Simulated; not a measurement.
# C2H2BrFO at 8 levels of theory: results, times and hardware

C2H2BrFO (SMILES OC(F)=CBr) has 7 atoms, and is taken here as neutral and with spin multiplicity 1. A run at the CCSD(T)/def2-TZVPP level (200 basis functions) finished in 1.9 min, on 4 threads of an Arm Neoverse V1.

Neighbour distances include: C–Br 1.88 Å, C–F 1.32 Å, C–O 1.32 Å, C–C 1.33 Å. Single points, run with an electronic-structure code. Each run used 4 threads of an Arm Neoverse V1.

| Method | Basis | Energy (hartree) | Correlation energy (hartree) | HOMO–LUMO gap (eV) | Dipole (D) | Wall time | Notes |
| --- | --- | --- | --- | --- | --- | --- | --- |
| PBE-D4 | def2-TZVPP (200 functions) | −2826.07445 | – | 4.49 | 0.82 | 2.0 s | also forces |
| r²SCAN-D4 | def2-TZVPP (200 functions) | −2826.58579 | – | 4.99 | 0.78 | 4.2 s | also forces |
| PBE0-D4 | def2-TZVPP (200 functions) | −2826.16258 | – | 6.79 | – | 2.5 s |  |
| ωB97M-V | def2-TZVPP (200 functions) | −2826.50446 | – | 11.10 | 0.86 | 9.5 s | also forces |
| ωB97X-V | def2-TZVPP (200 functions) | −2826.40149 | – | 11.38 | – | 6.5 s |  |
| B2PLYP | def2-TZVPP (200 functions) | −2826.16845 | – | – | – | 4.5 s | 13 frozen orbitals |
| MP2 | def2-QZVPP (377 functions) | −2825.21048 | −1.45569 | – | – | 17 s | 13 frozen orbitals |
| CCSD(T) | def2-TZVPP (200 functions) | −2824.82362 | −1.12931 | – | – | 1.9 min | 13 frozen orbitals |

On like hardware and at like settings, r²SCAN-D4/def2-TZVPP took about 2.1 times as long as PBE-D4/def2-TZVPP, and ωB97M-V/def2-TZVPP about 4.8 times. No ratio to PBE-D4/def2-TZVPP is drawn for the other higher levels, since the runs differ in settings.

The CCSD(T)/def2-TZVPP run was launched with `dft run in.yaml --threads 4 --pin off --events-out ev --progress --plain --max-ram 10444MiB`.

Each time is the wall time of a single run on a shared host, where other jobs can slow it. The times of the program are those of a development build of December 2026. Unless noted, its times include a search for a lower state from other starts. The results hold for the settings shown, and need not be converged.
